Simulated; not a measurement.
# C4La: results and run times by method

C4La has 5 atoms, and is taken here as neutral and with spin multiplicity 2. A run at the CCSD(T)/def2-TZVPP level (180 basis functions) took 12 min, on 4 threads of an Arm Neoverse V2, building on an earlier run.

Neighbour distances: La–C 2.46 to 2.47 Å, C–C 1.28 Å. Single points, run with an electronic-structure code. Settings: unrestricted; no search from other starts; core potential; started from an earlier run. Hardware for each run: 4 threads of an Arm Neoverse V2.

| Method | Basis | Energy (hartree) | Correlation energy (hartree) | Dipole (D) | Wall time | Notes |
| --- | --- | --- | --- | --- | --- | --- |
| PBE-D4 | def2-TZVP (164 functions) | −183.61898 | – | 8.19 | 3.2 s | also forces |
| revPBE-D4 | def2-TZVP (164 functions) | −183.81270 | – | – | 2.9 s |  |
| B97M-V | def2-TZVP (164 functions) | −183.80089 | – | – | 11 s |  |
| r²SCAN-D4 | def2-TZVP (164 functions) | −183.70951 | – | – | 7.5 s |  |
| PBE0-D4 | def2-TZVP (164 functions) | −183.57894 | – | – | 3.8 s |  |
| CCSD(T) | def2-TZVPP (180 functions) | −183.27826 | −0.86934 | – | 12 min | 4 frozen orbitals |

No ratio to PBE-D4/def2-TZVP is drawn for the higher levels, since the runs differ in settings. The T1 diagnostic reaches 0.073, so coupled cluster is less dependable here than usual.

The CCSD(T)/def2-TZVPP run was launched with `dft run in.yaml --threads 4 --pin off --events-out ev --progress --plain --max-ram 4787MiB`.

Times are wall-clock times, each measured once on a host shared with other jobs, which makes it rough. The program was a development build of December 2026, and later builds may differ in speed. Results belong to these settings; their convergence is not shown here.
